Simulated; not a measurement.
# How long does CCSD(T) take for C4H12OZn?

C4H12OZn has 18 atoms, and is taken here as neutral and with spin multiplicity 1. A run at the CCSD(T)/def2-TZVP level (261 basis functions) needed 4.8 s, on one NVIDIA H100 GPU and 5 threads of an AMD EPYC 7R13 (Zen 3).

Neighbour distances include: Zn–O 2.00 Å, Zn–C 1.96 to 2.23 Å, C–C 1.53 Å, Zn–H 1.85 Å. Single points, computed with an electronic-structure code. Each one ran with one NVIDIA H100 GPU and 5 threads of an AMD EPYC 7R13 (Zen 3).
- PBE-QIDH (def2-TZVPP): 5.4 s; energy −2013.50877 hartree
- MP2 (def2-TZVPP): 2.7 s; energy −2012.65034 hartree
- CCSD(T) (def2-TZVP, 261 functions): 4.8 s; energy −2012.59382 hartree

No ratio to PBE-QIDH/def2-TZVPP is drawn for MP2/def2-TZVPP or CCSD(T)/def2-TZVP, because of different settings or a GPU on a shared host.

Neighbour distances include: Zn–O 2.00 Å, Zn–C 1.96 to 2.23 Å, C–C 1.53 Å, Zn–H 1.85 Å. The geometry comes from a search for a transition state. Single points with forces, computed with an electronic-structure code. Settings: def2-TZVPP. Hardware for each run: 8 threads of an Intel Xeon Platinum 8259CL (Cascade Lake).
- PBE-D4: 5.9 s; energy −2013.75143 hartree, dipole 1.32 D
- r²SCAN-D4: 8.6 s; energy −2014.16822 hartree, dipole 1.36 D
- B3LYP-D4: 12 s; energy −2014.39869 hartree, dipole 1.39 D

On like hardware and at like settings, r²SCAN-D4 took about 1.5 times as long as PBE-D4, and B3LYP-D4 about 2.1 times.

The B3LYP-D4/def2-TZVPP run was launched with `dft run input.yaml --threads 8 --pin off --max-ram 24576MiB --backend cpu --events-out ev --progress --plain --runs-dir out`.

Each time is the wall time of a single run on a host shared with other jobs, which makes it rough. Other jobs may have used the GPU too. The program was a development build of December 2026, and later builds may differ in speed. Unless noted, its times include a search for a lower state from other starts. The results hold for the settings shown, and need not be converged.
